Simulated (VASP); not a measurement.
# MnHg3 at 2 levels of theory: results, times and hardware

The system is a crystal of composition MnHg3. A run at the r²SCAN level (4 atoms, 10×10×10 k mesh) finished in 9.5 min in VASP, with 1 MPI rank on an Intel Xeon.

Cell: 4 atoms, space group Pm-3m, edges of 4.418 Å, angles of 90°, 21.56 Å³ per atom. Single points with populations, computed with VASP 6.6.1. Settings: a 10×10×10 k mesh; spin-polarised.

| Method | Basis | Gap (eV) | Pressure (GPa) | Net moment (μB) | Wall time | Hardware | Notes |
| --- | --- | --- | --- | --- | --- | --- | --- |
| PBE | PAW (Hg, Mn_pv), 500 eV | none | 0.0 | 4.23 | 2.5 min | 1 MPI rank, AMD EPYC (Zen 5) | also fields on a grid |
| r²SCAN | PAW (Hg, Mn_pv), 550 eV | none | −0.6 | 4.45 | 9.5 min | 1 MPI rank, Intel Xeon |  |

No ratio is drawn from the two times, since the runs differ in hardware and settings. The time of r²SCAN includes a first step with PBE, which took 3.1 min.

Each step of the r²SCAN run was launched with `mpirun -np 1 vasp_std > vasp.out`.

Times are wall-clock times, each measured once on a shared host, where other jobs can slow it. The results hold for the settings shown, and need not be converged.
